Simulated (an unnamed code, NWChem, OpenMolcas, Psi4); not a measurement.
# Timings for InNH4: PBE, CCSD(T) and more

InNH4 (SMILES [NH2][InH2]) has 6 atoms, and is taken here as neutral and with spin multiplicity 3, which need not be its ground state. A run at the CCSD(T)/def2-SVP level (60 basis functions) finished in 37 s in the unnamed code, on 1 thread of an Arm Neoverse N1.

Neighbour distances: In–N 2.01 Å, In–H 1.71 Å, N–H 1.01 Å. Single points, run with the unnamed code. Settings: def2-SVP (60 functions); unrestricted; core potential. Each one ran with 1 thread of an Arm Neoverse N1.

| Method | Energy (hartree) | Correlation energy (hartree) | Wall time | Notes |
| --- | --- | --- | --- | --- |
| PBE | −246.98466 | – | 21 s |  |
| SVWN5 | −246.26088 | – | 12 s |  |
| r²SCAN | −247.09985 | – | 62 s |  |
| HF | −245.78909 | – | 8.1 s |  |
| B3LYP | −247.12699 | – | 32 s |  |
| HSE06 | −246.98708 | – | 24 s |  |
| PBE0 | −246.99195 | – | 19 s |  |
| B2PLYP | −246.71549 | – | 24 s | 5 frozen orbitals |
| MP2 | −246.02259 | −0.23350 | 6.3 s | 5 frozen orbitals |
| RPA@PBE | −246.21541 | −0.49908 | 30 s | 5 frozen orbitals |
| CCSD(T) | −246.06570 | −0.27661 | 37 s | 5 frozen orbitals |

No ratio to PBE is drawn for the higher levels, because of different settings or searches for a lower state. MP2 gives 84 % of the correlation energy of CCSD(T).

The geometry is the same as above. Single points, computed with Psi4 1.11. Settings: def2-SVP (60 functions); unrestricted; core potential.

| Method | Energy (hartree) | Correlation energy (hartree) | Dipole (D) | Hardware | Notes |
| --- | --- | --- | --- | --- | --- |
| r²SCAN | −247.10002 | – | 6.67 | 1 thread, Intel Xeon at 2.5 GHz (Skylake/Cascade Lake) |  |
| HF | −245.69912 | – | 1.13 | 1 thread, Intel Xeon Platinum 8259CL (Cascade Lake) | also forces |
| ωB97M-V | −246.91092 | – | 0.71 | 1 thread, Intel Xeon at 2.5 GHz (Skylake/Cascade Lake) |  |
| B2PLYP | −246.66389 | – | – | 1 thread, Intel Xeon at 2.5 GHz (Skylake/Cascade Lake) | 5 frozen orbitals; density fitting for correlation |
| MP2 | −245.96564 | −0.26651 | – | 1 thread, Intel Xeon Platinum 8259CL (Cascade Lake) | 5 frozen orbitals |
| MP3 | −245.98433 | −0.28520 | – | 1 thread, Intel Xeon Platinum 8375C (Ice Lake) | 5 frozen orbitals |
| CCSD(T) | −246.00576 | −0.30664 | – | 1 thread, Intel Xeon Platinum 8259CL (Cascade Lake) | 5 frozen orbitals |

MP2 gives 87 % of the correlation energy of CCSD(T).

The geometry is the same as above. Single points, run with OpenMolcas 26.06. Settings: def2-SVP (60 functions); core potential. Each run used 1 thread of an Intel Xeon at 2.5 GHz (Skylake/Cascade Lake).

| Method | Energy (hartree) | Dipole (D) | Notes |
| --- | --- | --- | --- |
| PBE | −246.97946 | 5.05 | unrestricted |
| r²SCAN | −247.09975 | 6.67 | unrestricted |
| HF | −245.78909 | 7.05 | unrestricted |
| PBE0 | −246.99194 | 6.69 | unrestricted |
| CCSD(T) | −246.06567 | – | 5 frozen orbitals; restricted open-shell |

The geometry is the same as above. Single points, run with NWChem 7.3.0. Settings: unrestricted; core potential.

| Method | Basis | Energy (hartree) | Correlation energy (hartree) | Dipole (D) | Hardware | Notes |
| --- | --- | --- | --- | --- | --- | --- |
| rSCAN | LANL2DZ (25 functions) | −58.85075 | – | 7.31 | 1 thread, AMD EPYC 9R45 (Zen 5) | also forces |
| HF | def2-SVP (60 functions) | −245.70024 | – | 2.83 | 1 thread, Intel Xeon at 2.3 GHz |  |
| PBE0 | def2-SVP (60 functions) | −246.99195 | – | – | 1 thread, Intel Xeon at 2.3 GHz |  |
| MP2 | def2-SVP (60 functions) | −245.96403 | −0.26380 | – | 1 thread, Intel Xeon at 2.3 GHz | 5 frozen orbitals |

No ratio to rSCAN/LANL2DZ is drawn for PBE0/def2-SVP or MP2/def2-SVP, since the runs differ in hardware and settings.

The CCSD(T)/def2-SVP (unnamed code) run was launched with `dft run in.yaml --threads 1 --pin off --max-ram 3480MiB --events-out events.jsonl --progress --plain --runs-dir runs`.

Each time is the wall time of a single run on a shared host, where other jobs can slow it. The unnamed code was a development build of December 2026, and later builds may differ in speed. Unless noted, its times include a search for a lower state from other starts. The results hold for the settings shown, and need not be converged.
